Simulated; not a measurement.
# CH5GaSSi at 2 levels of theory: results, times and hardware

CH5GaSSi has 9 atoms, and is taken here with a charge of +1 and with spin multiplicity 2. A run at the MP2/x2c-TZVPPall level (233 basis functions) needed 37 s, on 4 threads of an Intel Xeon Platinum 8259CL (Cascade Lake). Every run below took under a minute.

Neighbour distances: Ga–C 2.47 Å, C–S 2.03 Å. No bond of normal length joins its 7 pieces, which come within 1.36 Å. The geometry need not be a minimum. Single point, computed with an electronic-structure code. Settings: ANO-RCC-VTZP (211 functions); unrestricted. B3LYP5 took 37 s on 4 threads of an Intel Xeon Platinum 8259CL (Cascade Lake). Result: energy −2673.66857 hartree.

Another geometry was used too. Neighbour distances include: Ga–S 2.59 Å, Ga–Si 2.15 Å, Ga–C 2.12 Å, C–S 1.85 Å. The geometry need not be a minimum. Single point, computed with an electronic-structure code. Settings: x2c-TZVPPall (233 functions); unrestricted. MP2 (20 frozen orbitals) took 37 s on 4 threads of an Intel Xeon Platinum 8259CL (Cascade Lake). Result: energy −2671.37237 hartree, correlation energy −0.65134 hartree.

⟨S²⟩ of the unrestricted determinant reaches 0.93, against 0.75 for a pure spin state.

The MP2/x2c-TZVPPall run was launched with `dft run in.yaml --threads 4 --pin off --events-out ev --progress --plain --max-ram 10444MiB`.

Each time is the wall time of a single run on a shared host, where other jobs can slow it. The times of the program are those of a development build of December 2026. Unless noted, its times include a search for a lower state from other starts. Results belong to these settings; their convergence is not shown here.
